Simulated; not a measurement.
# Ge2SiH6 at 2 levels of theory: results, times and hardware

Ge2SiH6 has 9 atoms, and is taken here with a charge of +1 and with spin multiplicity 2. A run at the PBE0/def2-TZVPD level (205 basis functions) needed 13 s, on 2 threads of an Intel Xeon 6975P-C (Granite Rapids). Every run below took under a minute.

Neighbour distances: Ge–Ge 2.44 Å, Ge–Si 2.39 Å, Ge–H 1.53 Å, Si–H 1.49 Å. Single point, computed with an electronic-structure code. Settings: def2-TZVPD (205 functions); unrestricted. PBE0 took 13 s on 2 threads of an Intel Xeon 6975P-C (Granite Rapids). Result: energy −4446.12495 hartree.

Another geometry was used too. Neighbour distances: Ge–Ge 2.44 Å, Ge–Si 2.38 Å, Ge–H 1.53 Å, Si–H 1.48 Å. Single point, run with an electronic-structure code. Settings: def2-SVP (112 functions); unrestricted. ωB97M-V took 7.5 s on 4 threads of an Intel Xeon at 2.8 GHz. Result: energy −4445.86809 hartree.

The PBE0/def2-TZVPD run was launched with `dft run input.yaml --threads 2 --pin off --max-ram 4350MiB --events-out events.jsonl --progress --plain --runs-dir runs`.

Each time is the wall time of a single run on a host shared with other jobs, which makes it rough. The program was a development build of December 2026, and later builds may differ in speed. Unless noted, its times include a search for a lower state from other starts. Results belong to these settings; their convergence is not shown here.
